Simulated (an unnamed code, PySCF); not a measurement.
CH4LiO: results and run times by method

CH4LiO has 7 atoms, and is taken here with a charge of +1 and with spin multiplicity 1. A run at the CCSD(T)/def2-TZVPP level (137 basis functions) needed 8.5 s in the unnamed code, on 2 threads of an Arm Neoverse V2.

Neighbour distances: C–O 1.45 Å, Li–O 1.81 Å, O–H 0.96 Å, C–H 1.09 Å. Single points, run with the unnamed code. Settings: def2-TZVPP (137 functions). Each one ran with 2 threads of an Arm Neoverse V2.

Method     Energy (hartree)  Correlation energy (hartree)  HOMO–LUMO gap (eV)  Wall time  Notes
PBE-D4     −122.95132        –                             –                   0.96 s
r²SCAN-D4  −123.04612        –                             –                   2.0 s
B3LYP-D4   −123.13036        –                             –                   1.6 s
PBE0-D4    −122.96513        –                             8.64                2.1 s
ωB97M-V    −123.05514        –                             –                   4.5 s
CCSD(T)    −122.88566        −0.49273                      –                   8.5 s      2 frozen orbitals

At the same numerical settings on the same kind of machine, ωB97M-V took about 2.2 times as long as r²SCAN-D4, and CCSD(T) about 4.2 times.

Another geometry was used too. Neighbour distances: C–O 1.44 Å, Li–O 1.80 Å, O–H 0.97 Å, C–H 1.10 Å. Single points, run with PySCF 2.14.0 (with in-house routines). Settings: def2-TZVP (100 functions); density fitting. Each run used 1 thread of an AMD EPYC 7B13 (Zen 3).

Method         Energy (hartree)  HOMO–LUMO gap (eV)
BLYP-D3(BJ)    −123.07937        6.03
r²SCAN-D3(BJ)  −123.04331        7.60
HF             −122.38961        14.14
PBE0-D3(BJ)    −122.96339        8.57

No ratio to BLYP-D3(BJ) is drawn for r²SCAN-D3(BJ) or PBE0-D3(BJ), because of different settings or a very short run.

The CCSD(T)/def2-TZVPP run was launched with:
    dft run in.yaml --threads 2 --pin off --events-out ev --progress --plain --max-ram 4352MiB

Each time is the wall time of a single run on a shared host, where other jobs can slow it. The unnamed code was a development build of December 2026, and later builds may differ in speed. Unless noted, its times include a search for a lower state from other starts. Results belong to these settings; their convergence is not shown here.
